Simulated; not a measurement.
# Be32HSe32 at 2 levels of theory: results, times and hardware

The system is a supercell of composition Be32HSe32 with a charge of −1 per cell. A run at the HSE06 level (65 atoms, 1×1×1 shifted k mesh) finished in 18 s, on one NVIDIA GB200 GPU and 8 threads of an Arm Neoverse V2. Every run below took under a minute.

Cell: 65 atoms, edges of 10.258 Å, angles of 90°, 16.60 Å³ per atom. Single point with forces, populations and analysis of states, run with an electronic-structure code. Settings: plane waves to 420 eV with PAW; a 1×1×1 shifted k mesh; no spin polarisation; symmetry off. HSE06 took 18 s on one NVIDIA GB200 GPU and 8 threads of an Arm Neoverse V2. Result: gap 4.00 eV, largest force 0.170 eV/Å.

Starting cell: 65 atoms, edges of 10.258 Å, angles of 90°, 16.60 Å³ per atom. Its atoms' positions may differ from those above. Relaxation of the atoms, run with an electronic-structure code. Further output: populations. Settings: plane waves to 420 eV with PAW; a 1×1×1 shifted k mesh; no spin polarisation; symmetry off. PBEsol took 7.1 s on one NVIDIA GB200 GPU and 8 threads of an Arm Neoverse V2. Result: gap 2.98 eV.

The HSE06 run was launched with `dft run in.yaml --threads 8 --pin off --max-ram 118750MiB --runs-dir r --events-out ev --progress --plain --backend cuda --devices 0, --max-vram 170GiB`.

Times are wall-clock times, each measured once on a shared host, where other jobs can slow it. Other jobs may have used the GPU too. The times of the program are those of a development build of December 2026. Gaps lie between the cell's highest filled and lowest empty level on the k mesh. Results belong to these settings; their convergence is not shown here.
